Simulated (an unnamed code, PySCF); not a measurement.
# What r²SCAN cost for C4H10P2S

C4H10P2S (SMILES CC1C(C)P1(P)=S) has 17 atoms, and is taken here as neutral and with spin multiplicity 1. An NMR calculation at the PBE0/pcSseg-1 level (190 basis functions) finished in PySCF.

Neighbour distances include: P–S 1.95 Å, P–P 2.19 Å, C–P 1.84 Å, C–C 1.51 to 1.54 Å. Single points, run with the unnamed code. Each run used 4 threads of an Arm Neoverse V1.

| Method | Basis | Energy (hartree) | Wall time | Notes |
| --- | --- | --- | --- | --- |
| r²SCAN-D4 | def2-SVP (160 functions) | −1238.71187 | 2.9 s | no search from other starts |
| HF | STO-3G (57 functions) | −1222.37278 | 0.28 s |  |

No ratio is drawn from the two times, since the runs differ in settings.

Neighbour distances include: P–S 1.95 Å, P–P 2.19 Å, C–P 1.84 Å, C–C 1.51 to 1.54 Å. NMR calculation with field gradients, computed with PySCF 2.14.0 (with in-house routines). Settings: pcSseg-1 (190 functions); density fitting; PBE0. Result: mean C shielding 160.2 ppm, mean H shielding 29.99 ppm, HOMO–LUMO gap 5.40 eV.

The r²SCAN-D4/def2-SVP run was launched with `dft run input.yaml --threads 4 --pin off --max-ram 7830MiB --events-out events.jsonl --progress --plain --runs-dir runs`.

Each time is the wall time of a single run on a host shared with other jobs, which makes it rough. The unnamed code was a development build of December 2026, and later builds may differ in speed. Unless noted, its times include a search for a lower state from other starts. Results belong to these settings; their convergence is not shown here.
